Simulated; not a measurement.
# How long does B3LYP take for C5H10O?

C5H10O has 16 atoms, and is taken here with a charge of +1 and with spin multiplicity 2. A run at the B3LYP/6-31G* level (110 basis functions) needed 25 s, on 1 thread of an Arm Neoverse V2. Every run below took under a minute.

Neighbour distances: C–O 1.21 Å, C–C 1.51 to 1.53 Å, C–H 1.09 to 1.10 Å. Single points, run with an electronic-structure code. Settings: unrestricted. Each one ran with 1 thread of an Arm Neoverse V2.

| Method | Basis | Energy (hartree) | Wall time |
| --- | --- | --- | --- |
| HF | 3-21G (74 functions) | −268.22889 | 2.0 s |
| B3LYP | 6-31G* (110 functions) | −271.44593 | 25 s |

No cost ratio is given, since the runs differ in settings.

The B3LYP/6-31G* run was launched with `dft run molecule.yaml --threads 1 --pin off --max-ram 3480MiB --events-out events.jsonl --progress --plain --runs-dir runs`.

Each time is the wall time of a single run on a shared host, where other jobs can slow it. The program was a development build of December 2026, and later builds may differ in speed. Unless noted, its times include a search for a lower state from other starts. The results hold for the settings shown, and need not be converged.
